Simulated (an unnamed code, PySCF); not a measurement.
# Timings for CH4BF2GaO: CCSD(T) and more

CH4BF2GaO (SMILES FCO[BH][GaH][F]) has 10 atoms, and is taken here as neutral and with spin multiplicity 1. A run at the CCSD(T)/def2-TZVPP level (259 basis functions) took 6.4 min in the unnamed code, on 4 threads of an Arm Neoverse V2.

Neighbour distances include: Ga–F 1.78 Å, Ga–B 2.10 Å, C–F 1.39 Å, C–O 1.38 Å. Single points, run with the unnamed code. Each run used 4 threads of an Arm Neoverse V2.

| Method | Basis | Energy (hartree) | Correlation energy (hartree) | HOMO–LUMO gap (eV) | Dipole (D) | Wall time | Notes |
| --- | --- | --- | --- | --- | --- | --- | --- |
| LDA | def2-TZVPP (259 functions) | −2259.84747 | – | 3.62 | – | 1.4 s |  |
| revPBE-D4 | def2-TZVPP (259 functions) | −2265.09586 | – | 3.82 | – | 2.4 s |  |
| B97M-V | def2-TZVPP (259 functions) | −2264.87822 | – | 4.32 | – | 12 s |  |
| r²SCAN-D4 | def2-TZVPP (259 functions) | −2265.16414 | – | 4.32 | 3.38 | 6.0 s | also forces |
| CAM-B3LYP-D4 | def2-TZVPP (259 functions) | −2265.35506 | – | 8.42 | – | 4.5 s |  |
| HSE06-D4 | def2-TZVPP (259 functions) | −2264.71193 | – | 5.19 | – | 4.2 s |  |
| PBE0-D4 | def2-TZVPP (259 functions) | −2264.72838 | – | 5.97 | – | 3.8 s |  |
| B2PLYP | def2-TZVPP (259 functions) | −2264.75395 | – | – | – | 7.0 s | 14 frozen orbitals |
| MP2 | def2-QZVPP (494 functions) | −2263.69039 | −1.55476 | – | – | 32 s | 14 frozen orbitals |
| RPA@PBE | def2-TZVPP (259 functions) | −2263.88612 | −1.90280 | – | – | 7.0 s | 14 frozen orbitals |
| CCSD(T) | def2-TZVPP (259 functions) | −2263.36540 | −1.28583 | – | – | 6.4 min | 14 frozen orbitals |

At the same numerical settings on the same kind of machine, B2PLYP/def2-TZVPP took about 5.0 times as long as LDA/def2-TZVPP, RPA@PBE/def2-TZVPP about 5.0 times and CCSD(T)/def2-TZVPP about 270 times. No ratio to LDA/def2-TZVPP is drawn for r²SCAN-D4/def2-TZVPP or MP2/def2-QZVPP, since the runs differ in settings.

Another geometry was used too. Neighbour distances include: Ga–F 1.79 Å, Ga–B 2.12 Å, C–F 1.40 Å, C–O 1.37 Å. Single points, run with PySCF 2.14.0. Each one ran with 1 thread of an Intel Xeon Platinum 8488C (Sapphire Rapids).

| Method | Basis | Energy (hartree) | HOMO–LUMO gap (eV) | Dipole (D) | Notes |
| --- | --- | --- | --- | --- | --- |
| PBE | pcseg-1 (117 functions) | −2264.25489 | 3.76 | 3.01 | also forces |
| r²SCAN | 3-21G (75 functions) | −2253.61954 | 4.11 | 2.90 | also forces |
| HF | def2-SVP (122 functions) | −2261.41213 | 12.24 | 3.11 | also forces |
| PBE0 | def2-SVP (122 functions) | −2264.06570 | 5.94 | 3.00 | also forces |
| B2PLYP | 6-31G (80 functions) | −2264.00922 | – | – | 14 frozen orbitals |

The CCSD(T)/def2-TZVPP run was launched with `dft run in.yaml --threads 4 --pin off --events-out ev --progress --plain --max-ram 10444MiB`.

Times are wall-clock times, each measured once on a host shared with other jobs, which makes it rough. The unnamed code was a development build of December 2026, and later builds may differ in speed. Unless noted, its times include a search for a lower state from other starts. Results belong to these settings; their convergence is not shown here.
